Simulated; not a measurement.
# What PBE0 and CCSD(T) cost for InGaSiH4F

InGaSiH4F has 8 atoms, and is taken here with a charge of +1 and with spin multiplicity 1. A run at the CCSD(T)/def2-SVP level (110 basis functions) finished in 14 s, on 2 threads of an Arm Neoverse V2. Every run below took under a minute.

Neighbour distances include: In–Si 2.58 Å, In–F 2.23 Å, Ga–F 1.95 Å, In–H 1.72 Å. Single points, computed with an electronic-structure code. Settings: core potential. Each run used 2 threads of an Arm Neoverse V2.
- PBE0 (def2-TZVPD, 229 functions; also forces): 13 s; energy −2506.13656 hartree, HOMO–LUMO gap 5.96 eV
- MP2 (def2-TZVPP, 227 functions; 19 frozen orbitals): 6.6 s; energy −2503.91954 hartree, correlation energy −0.84376 hartree
- CCSD(T) (def2-SVP, 110 functions; 19 frozen orbitals): 14 s; energy −2503.19553 hartree, correlation energy −0.60122 hartree

No ratio to PBE0/def2-TZVPD is drawn for MP2/def2-TZVPP or CCSD(T)/def2-SVP, since the runs differ in settings.

The CCSD(T)/def2-SVP run was launched with `dft run input.yaml --threads 2 --pin off --max-ram 4350MiB --events-out events.jsonl --progress --plain --runs-dir runs`.

Each time is the wall time of a single run on a host shared with other jobs, which makes it rough. The times of the program are those of a development build of December 2026. Unless noted, its times include a search for a lower state from other starts. Results belong to these settings; their convergence is not shown here.
